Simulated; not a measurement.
# What r²SCAN and PBE0 cost for BGeNH5OCl

BGeNH5OCl (SMILES NB(Cl)[O][GeH3]) has 10 atoms, and is taken here as neutral and with spin multiplicity 3, which need not be its ground state. A run at the PBE0/def2-TZVPD level (259 basis functions) finished in 70 s, on 2 threads of an Intel Xeon Platinum 8259CL (Cascade Lake). Every run below took under five minutes.

Neighbour distances include: Ge–O 1.80 Å, B–Cl 1.81 Å, B–O 1.35 Å, B–N 1.40 Å. Single point, computed with an electronic-structure code. Settings: def2-TZVPD (259 functions); unrestricted. PBE0 took 70 s on 2 threads of an Intel Xeon Platinum 8259CL (Cascade Lake). Result: energy −2694.44843 hartree.

Another geometry was used too. Neighbour distances include: Ge–O 1.77 Å, B–Cl 1.75 Å, B–O 1.34 Å, B–N 1.39 Å. Single point, run with an electronic-structure code. Settings: def2-SVP (117 functions); unrestricted; no search from other starts. r²SCAN-D4 took 7.2 s on 2 threads of an Intel Xeon Platinum 8259CL (Cascade Lake). Result: energy −2694.29735 hartree.

The PBE0/def2-TZVPD run was launched with `dft run input.yaml --threads 2 --pin off --max-ram 4350MiB --events-out events.jsonl --progress --plain --runs-dir runs`.

Each time is the wall time of a single run on a shared host, where other jobs can slow it. The times of the program are those of a development build of December 2026. Unless noted, its times include a search for a lower state from other starts. The results hold for the settings shown, and need not be converged.
